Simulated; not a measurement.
# What PBE and PBE0 cost for Si3Se3

Si3Se3 has 6 atoms, and is taken here as neutral and with spin multiplicity 3, which need not be its ground state. A run at the PBE0-D4/def2-TZVPD level (300 basis functions) finished in 57 s, on 4 threads of an Arm Neoverse V2. Every run below took under a minute.

Neighbour distances: Si–Se 2.17 to 2.35 Å, Si–Si 2.34 Å. Single points, run with an electronic-structure code. Settings: def2-TZVPD (300 functions); unrestricted; no search from other starts. Hardware for each run: 4 threads of an Arm Neoverse V2.

| Method | Energy (hartree) | Wall time | Notes |
| --- | --- | --- | --- |
| PBE-D4 | −8071.74974 | 18 s | started from an earlier run |
| PBE0-D4 | −8072.03125 | 57 s |  |
| r²SCAN0-D4 | −8073.08123 | 59 s | started from an earlier run |

No ratio to PBE-D4 is drawn for PBE0-D4 or r²SCAN0-D4, because of different settings or a start from an earlier run.

The PBE0-D4 run was launched with `dft run in.yaml --threads 4 --pin off --events-out ev --progress --plain --max-ram 4787MiB`.

Each time is the wall time of a single run on a shared host, where other jobs can slow it. The program was a development build of December 2026, and later builds may differ in speed. The results hold for the settings shown, and need not be converged.
